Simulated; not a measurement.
How long does CCSD(T) take for YSiN2H7O?

YSiN2H7O has 12 atoms, and is taken here as neutral and with spin multiplicity 1. A run at the CCSD(T)/def2-TZVPP level (289 basis functions) finished in 2.0 min, on 4 threads of an AMD EPYC 9R45 (Zen 5). Every run below took under five minutes.

Neighbour distances include: Y–Si 3.69 Å, Y–O 2.07 Å, Y–N 2.15 Å, Si–O 1.62 Å. Single points, run with an electronic-structure code. Settings: core potential. Each run used 4 threads of an AMD EPYC 9R45 (Zen 5).

Method     Basis                       Energy (hartree)  Correlation energy (hartree)  HOMO–LUMO gap (eV)  Dipole (D)  Wall time  Notes
BLYP-D4    def2-TZVPP (289 functions)  −516.96226        –                             3.04                –           1.2 s
revPBE-D4  def2-TZVPP (289 functions)  −516.95754        –                             3.23                –           1.1 s
B97M-V     def2-TZVPP (289 functions)  −516.92731        –                             3.55                –           4.1 s
r²SCAN-D4  def2-TZVPP (289 functions)  −516.92364        –                             3.86                2.21        2.1 s      also forces
BHLYP-D4   def2-TZVPP (289 functions)  −516.86846        –                             6.98                –           1.6 s
HSE06-D4   def2-TZVPP (289 functions)  −516.67096        –                             4.45                –           1.7 s
PBE0-D4    def2-TZVPP (289 functions)  −516.68888        –                             5.22                –           1.6 s
B2PLYP     def2-TZVPP (289 functions)  −516.69948        –                             –                   –           3.0 s      8 frozen orbitals
MP2        def2-QZVPP (532 functions)  −516.14301        −1.17330                      –                   –           9.0 s      8 frozen orbitals
RPA@PBE    def2-TZVPP (289 functions)  −516.57654        −1.70077                      –                   –           3.0 s      8 frozen orbitals
CCSD(T)    def2-TZVPP (289 functions)  −516.08615        −1.13918                      –                   –           2.0 min    8 frozen orbitals

With matching settings and hardware, B2PLYP/def2-TZVPP took about 2.5 times as long as BLYP-D4/def2-TZVPP, RPA@PBE/def2-TZVPP about 2.5 times and CCSD(T)/def2-TZVPP about 99 times. No ratio to BLYP-D4/def2-TZVPP is drawn for r²SCAN-D4/def2-TZVPP or MP2/def2-QZVPP, since the runs differ in settings.

The CCSD(T)/def2-TZVPP run was launched with:
    dft run in.yaml --threads 4 --pin off --events-out ev --progress --plain --max-ram 11315MiB

Times are wall-clock times, each measured once on a shared host, where other jobs can slow it. The times of the program are those of a development build of December 2026. Unless noted, its times include a search for a lower state from other starts. The results hold for the settings shown, and need not be converged.
